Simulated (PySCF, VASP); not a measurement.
# What G₀W₀@PBE0 cost for CH6Ge

The system is CH6Ge in a periodic box. A run at the G₀W₀@PBE0 level (8 atoms, 1×1×1 k mesh) finished in 16 s in PySCF, on 2 threads of an AMD EPYC 7R43 (Zen 3), building on an earlier run.

Cell: 8 atoms, edges of 13.000, 12.000 and 13.000 Å, angles of 90°. Single points, run with PySCF 2.14.0. Settings: Gaussian basis def2-svp (all-electron); a 1×1×1 k mesh; no spin polarisation; integrals read from an earlier run. Hardware for each run: 2 threads of an AMD EPYC 7R43 (Zen 3).
- RPA@PBE (10 frozen bands; time includes a second solve with a finite-size correction): 26 s; correlation energy −2.154 eV/atom
- G₀W₀@PBE0 (10 frozen bands): 16 s; gap 14.02 eV

No cost ratio is given, because of a start from an earlier run. The 14.02 eV of G₀W₀@PBE0 is a quasiparticle gap; its starting point has 10.26 eV.

Cell: 8 atoms, edges of 13.000, 12.000 and 13.000 Å, angles of 90°. Its atoms' positions may differ from those above. Single point with forces, run with VASP 6.6.1. Settings: plane waves to 720 eV with PAW (C, Ge_d, H); a 1×1×1 k mesh; no spin polarisation. PBE result: gap 6.95 eV, largest force 0.299 eV/Å.

The G₀W₀@PBE0 run was launched with `OMP_NUM_THREADS=2 python -u run.py > log`.

Each time is the wall time of a single run on a shared host, where other jobs can slow it. Gaps lie between the cell's highest filled and lowest empty level on the k mesh. The results hold for the settings shown, and need not be converged.
